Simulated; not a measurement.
# SnSi2HCl at 2 levels of theory: results, times and hardware

SnSi2HCl (SMILES [Si]=[Si]=[SnH][Cl]) has 5 atoms, and is taken here as neutral and with spin multiplicity 1. A run at the r²SCAN-D4/def2-SVP level (85 basis functions) finished in 1.2 s, on 1 thread of an AMD EPYC 9R45 (Zen 5). Every run below took under ten seconds.

Neighbour distances: Sn–Cl 2.51 Å, Sn–Si 2.61 Å, Si–Si 2.20 Å, Sn–H 1.90 Å. Single points, run with an electronic-structure code. Each run used 1 thread of an AMD EPYC 9R45 (Zen 5).
- r²SCAN-D4 (def2-SVP, 85 functions; no search from other starts; core potential): 1.2 s; energy −1253.67742 hartree, HOMO–LUMO gap 0.51 eV
- HF (STO-3G, 55 functions): 1.1 s; energy −6989.51462 hartree

No cost ratio is given, since the runs differ in settings.

The r²SCAN-D4/def2-SVP run was launched with `dft run input.yaml --threads 1 --pin off --max-ram 2610MiB --events-out events.jsonl --progress --plain --runs-dir runs`.

Each time is the wall time of a single run on a host shared with other jobs, which makes it rough. The program was a development build of December 2026, and later builds may differ in speed. Unless noted, its times include a search for a lower state from other starts. Results belong to these settings; their convergence is not shown here.
